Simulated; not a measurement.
# GeSi2H4Se at 4 levels of theory: results, times and hardware

GeSi2H4Se has 8 atoms, and is taken here as neutral and with spin multiplicity 1. A run at the CCSD(T)/def2-SVP level (120 basis functions) took 14 s, on 2 threads of an Arm Neoverse V2. Every run below took under a minute.

Neighbour distances include: Ge–Se 2.36 Å, Si–Se 2.32 Å, Ge–Si 2.42 Å, Si–Si 2.33 Å. Single points, computed with an electronic-structure code. Each run used 2 threads of an Arm Neoverse V2.

| Method | Basis | Energy (hartree) | Correlation energy (hartree) | HOMO–LUMO gap (eV) | Dipole (D) | Wall time | Notes |
| --- | --- | --- | --- | --- | --- | --- | --- |
| PBE0 | def2-TZVPD (233 functions) | −5059.21754 | – | 3.60 | 1.16 | 13 s | also forces |
| MP2 | def2-TZVPP (236 functions) | −5056.19879 | −0.74096 | – | – | 7.5 s | 28 frozen orbitals |
| CCSD(T) | def2-SVP (120 functions) | −5055.38577 | −0.69594 | – | – | 14 s | 28 frozen orbitals |

No ratio to PBE0/def2-TZVPD is drawn for MP2/def2-TZVPP or CCSD(T)/def2-SVP, since the runs differ in settings.

Another geometry was used too. Neighbour distances include: Ge–Se 2.30 Å, Si–Se 2.48 Å, Ge–Si 2.43 Å, Si–Si 2.33 Å. Single point, computed with an electronic-structure code. Settings: def2-SVP (120 functions); no search from other starts. r²SCAN-D4 took 2.4 s on 2 threads of an Arm Neoverse V2. Result: energy −5059.18044 hartree.

The CCSD(T)/def2-SVP run was launched with `dft run input.yaml --threads 2 --pin off --max-ram 4350MiB --events-out events.jsonl --progress --plain --runs-dir runs`.

Times are wall-clock times, each measured once on a shared host, where other jobs can slow it. The program was a development build of December 2026, and later builds may differ in speed. Unless noted, its times include a search for a lower state from other starts. The results hold for the settings shown, and need not be converged.
